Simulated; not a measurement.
Timings for Ga2Se4: PBE, PBE0 and more

Ga2Se4 has 6 atoms, and is taken here as neutral and with spin multiplicity 3, which need not be its ground state. A run at the PBE0-D4/def2-SVP level (192 basis functions) needed 15 s, on 4 threads of an Intel Xeon 6975P-C (Granite Rapids). Every run below took under a minute.

Neighbour distances: Ga–Se 2.28 to 2.40 Å, Ga–Ga 3.00 Å. Single points, computed with an electronic-structure code. Settings: def2-SVP (192 functions); unrestricted; no search from other starts. Each one ran with 4 threads of an Intel Xeon 6975P-C (Granite Rapids).

Method      Energy (hartree)  Wall time  Notes
PBE-D4      −13452.45146      8.5 s      started from an earlier run
PBE0-D4     −13452.83318      15 s
r²SCAN0-D4  −13454.34576      15 s       started from an earlier run

No ratio to PBE-D4 is drawn for PBE0-D4 or r²SCAN0-D4, because of different settings or a start from an earlier run.

The PBE0-D4 run was launched with:
    dft run in.yaml --threads 4 --pin off --events-out ev --progress --plain --max-ram 4787MiB

Times are wall-clock times, each measured once on a host shared with other jobs, which makes it rough. The times of the program are those of a development build of December 2026. The results hold for the settings shown, and need not be converged.
